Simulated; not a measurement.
# Ba2Te at 2 levels of theory: results, times and hardware

The system is a crystal of composition Ba2Te. A run at the r²SCAN level (3 atoms, 12×12×6 k mesh) took 27 s, on 1 thread of an Intel Xeon 6975P-C (Granite Rapids).

Starting cell: 3 atoms, space group P-3m1, edges of 4.208, 4.208 and 6.869 Å, angles of 90°, 90° and 120°, 35.11 Å³ per atom. Relaxation of cell and atoms, computed with an electronic-structure code. Settings: plane waves to 420 eV with PAW; a 5×5×3 k mesh; no spin polarisation. PBE took 14 s on 1 thread of an Intel Xeon 6975P-C (Granite Rapids). Result: relaxed volume 53.47 Å³/atom, no gap.

Another cell: 3 atoms, space group P-3m1, edges of 4.783, 4.783 and 8.256 Å, angles of 90°, 90° and 120°, 54.53 Å³ per atom. Single point with forces and stress, computed with an electronic-structure code. Settings: plane waves to 500 eV with PAW; a 12×12×6 k mesh; no spin polarisation. r²SCAN took 27 s on 1 thread of an Intel Xeon 6975P-C (Granite Rapids). Result: no gap, pressure 0.2 GPa, largest force 0.005 eV/Å.

The r²SCAN run was launched with `dft run input.yaml --threads 1 --pin off --max-ram 2560MiB --backend cpu --events-out ev --progress --plain --runs-dir out`.

Each time is the wall time of a single run on a host shared with other jobs, which makes it rough. The times of the program are those of a development build of December 2026. The results hold for the settings shown, and need not be converged.
